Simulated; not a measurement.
# How long does CCSD(T) take for C2H5BF?

C2H5BF has 9 atoms, and is taken here with a charge of +1 and with spin multiplicity 1. A run at the CCSD(T)/def2-TZVPP level (194 basis functions) took 61 s, on 2 threads of an Arm Neoverse V2. Every run below took under five minutes.

Neighbour distances: B–F 1.41 Å, B–C 1.50 to 1.52 Å, C–H 1.09 to 1.10 Å. Single points, run with an electronic-structure code. Settings: def2-TZVPP (194 functions). Hardware for each run: 2 threads of an Arm Neoverse V2.

| Method | Energy (hartree) | Correlation energy (hartree) | HOMO–LUMO gap (eV) | Wall time | Notes |
| --- | --- | --- | --- | --- | --- |
| PBE-D4 | −203.42240 | – | – | 1.9 s |  |
| r²SCAN-D4 | −203.56086 | – | – | 3.4 s |  |
| B3LYP-D4 | −203.68388 | – | – | 2.6 s |  |
| PBE0-D4 | −203.43784 | – | 7.57 | 2.5 s |  |
| ωB97M-V | −203.58591 | – | – | 8.0 s |  |
| CCSD(T) | −203.26991 | −0.71642 | – | 61 s | 4 frozen orbitals |

With matching settings and hardware, r²SCAN-D4 took about 1.8 times as long as PBE-D4, ωB97M-V about 4.2 times and CCSD(T) about 32 times.

The CCSD(T) run was launched with `dft run in.yaml --threads 2 --pin off --events-out ev --progress --plain --max-ram 4352MiB`.

Times are wall-clock times, each measured once on a shared host, where other jobs can slow it. The program was a development build of December 2026, and later builds may differ in speed. Unless noted, its times include a search for a lower state from other starts. Results belong to these settings; their convergence is not shown here.
